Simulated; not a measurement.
# Timings for InBGeH4Cl: HF and r²SCAN

InBGeH4Cl has 8 atoms, and is taken here with a charge of +1 and with spin multiplicity 1. A run at the r²SCAN-D4/def2-SVP level (110 basis functions) finished in 1.4 s, on 2 threads of an Intel Xeon 6975P-C (Granite Rapids). Every run below took under ten seconds.

Neighbour distances: In–Cl 2.56 Å, B–Cl 1.82 Å, Ge–H 1.62 Å, B–H 1.17 to 1.25 Å. No bond of normal length joins InBH3Cl and GeH, which come within 2.09 Å. Single points, computed with an electronic-structure code. Each run used 2 threads of an Intel Xeon 6975P-C (Granite Rapids).
- r²SCAN-D4 (def2-SVP, 110 functions; no search from other starts; core potential): 1.4 s; energy −2753.95382 hartree, HOMO–LUMO gap 3.36 eV
- HF (STO-3G, 63 functions): 0.48 s; energy −8215.73676 hartree

No cost ratio is given, since the runs differ in settings.

The r²SCAN-D4/def2-SVP run was launched with `dft run input.yaml --threads 2 --pin off --max-ram 4350MiB --events-out events.jsonl --progress --plain --runs-dir runs`.

Times are wall-clock times, each measured once on a shared host, where other jobs can slow it. The times of the program are those of a development build of December 2026. Unless noted, its times include a search for a lower state from other starts. Results belong to these settings; their convergence is not shown here.
